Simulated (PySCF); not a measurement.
# C5H2ClNO2S at 2 levels of theory: results, times and hardware

C5H2ClNO2S (SMILES N#CC1=CC(Cl)=CS1(=O)=O) has 12 atoms, and is taken here as neutral and with spin multiplicity 1. An NMR calculation at the X3LYP/pcSseg-1 level (194 basis functions) finished in 40 s in PySCF, on 1 thread of an Arm Neoverse V1.

Neighbour distances include: S–O 1.43 Å, C–Cl 1.71 Å, C–S 1.80 to 1.83 Å, C–N 1.15 Å. NMR calculations, run with PySCF 2.14.0 (with in-house routines). Settings: density fitting. Each run used 1 thread of an Arm Neoverse V1.
- PBE0 (MINI, 60 functions; continuum solvent, chloroform): 6.5 s; mean C shielding 118.7 ppm, mean H shielding 22.72 ppm, HOMO–LUMO gap 4.35 eV
- X3LYP (pcSseg-1, 194 functions; also field gradients and a triplet excitation): 40 s; mean C shielding 45.9 ppm, mean H shielding 25.17 ppm, HOMO–LUMO gap 4.39 eV

No cost ratio is given, since the runs differ in settings.

Times are wall-clock times, each measured once on a shared host, where other jobs can slow it. The results hold for the settings shown, and need not be converged.
